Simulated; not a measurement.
# Timings for TeI: PBEsol and r²SCAN

The system is a crystal of composition TeI. A relaxation of cell and atoms at the r²SCAN+rVV10 level (4 atoms, 12×12×2 k mesh) needed 2.5 min, on 2 threads of an Arm Neoverse V1. Every run below took under five minutes.

Starting cell: 4 atoms, space group P6_3mc, edges of 3.793, 3.793 and 10.848 Å, angles of 90°, 90° and 120°, 33.80 Å³ per atom. Relaxation of cell and atoms, run with an electronic-structure code. Further output: fields on a grid. Settings: plane waves to 500 eV with PAW; a 12×12×2 k mesh; no spin polarisation. r²SCAN+rVV10 took 2.5 min on 2 threads of an Arm Neoverse V1. Result: relaxed volume 35.56 Å³/atom, no gap.

Starting cell: 4 atoms, space group P6_3mc, edges of 4.896, 4.896 and 7.952 Å, angles of 90°, 90° and 120°, 41.27 Å³ per atom. Relaxation of cell and atoms, run with an electronic-structure code. Further output: fields on a grid. Settings: plane waves to 420 eV with PAW; a 6×6×4 k mesh; no spin polarisation. PBEsol took 2.6 min on 2 threads of an Arm Neoverse V1. Result: relaxed volume 33.80 Å³/atom, no gap.

The r²SCAN+rVV10 run was launched with `dft run input.yaml --threads 2 --pin off --max-ram 2211MiB --backend cpu --events-out ev --progress --plain --runs-dir out`.

Times are wall-clock times, each measured once on a host shared with other jobs, which makes it rough. The program was a development build of December 2026, and later builds may differ in speed. Results belong to these settings; their convergence is not shown here.
